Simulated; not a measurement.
# What PBE and CCSDT(Q) cost for GaHClF

GaHClF has 4 atoms, and is taken here with a charge of +1 and with spin multiplicity 2. A run at the CCSDT(Q)/cc-pVDZ level (64 basis functions) took 3.5 min, on 1 thread of an Arm Neoverse V1.

Neighbour distances: Ga–Cl 2.12 Å, Ga–F 1.74 Å, Ga–H 1.54 Å. Single points, run with an electronic-structure code. Settings: cc-pVDZ (64 functions); unrestricted. Each run used 1 thread of an Arm Neoverse V1.

| Method | Energy (hartree) | Correlation energy (hartree) | Wall time | Notes |
| --- | --- | --- | --- | --- |
| PBE | −2484.56080 | – | 18 s |  |
| B97M-V | −2484.60546 | – | 70 s |  |
| r²SCAN | −2485.04744 | – | 51 s | also forces |
| HF | −2482.43085 | – | 7.5 s |  |
| B3LYP | −2485.19019 | – | 6.5 s |  |
| PBE0 | −2484.62502 | – | 8.0 s | also forces |
| ωB97M-V | −2484.96783 | – | 37 s | also forces |
| B2PLYP | −2484.49193 | – | 12 s | 20 frozen orbitals |
| MP2 | −2482.78886 | −0.35802 | 13 s | 20 frozen orbitals |
| RPA@PBE | −2482.98565 | −0.64130 | 24 s | 20 frozen orbitals |
| CCSD(T) | −2482.82262 | −0.39178 | 65 s | 20 frozen orbitals; also forces |
| CCSDT(Q) | −2482.82471 | −0.39385 | 3.5 min | 20 frozen orbitals |

No ratio to PBE is drawn for the higher levels, because of different settings or searches for a lower state. CCSDT(Q) lies 2.09 millihartree below CCSD(T).

The CCSDT(Q) run was launched with `dft run in.yaml --threads 1 --pin off --events-out ev --progress --plain --max-ram 2393MiB`.

Times are wall-clock times, each measured once on a host shared with other jobs, which makes it rough. The program was a development build of December 2026, and later builds may differ in speed. Unless noted, its times include a search for a lower state from other starts. The results hold for the settings shown, and need not be converged.
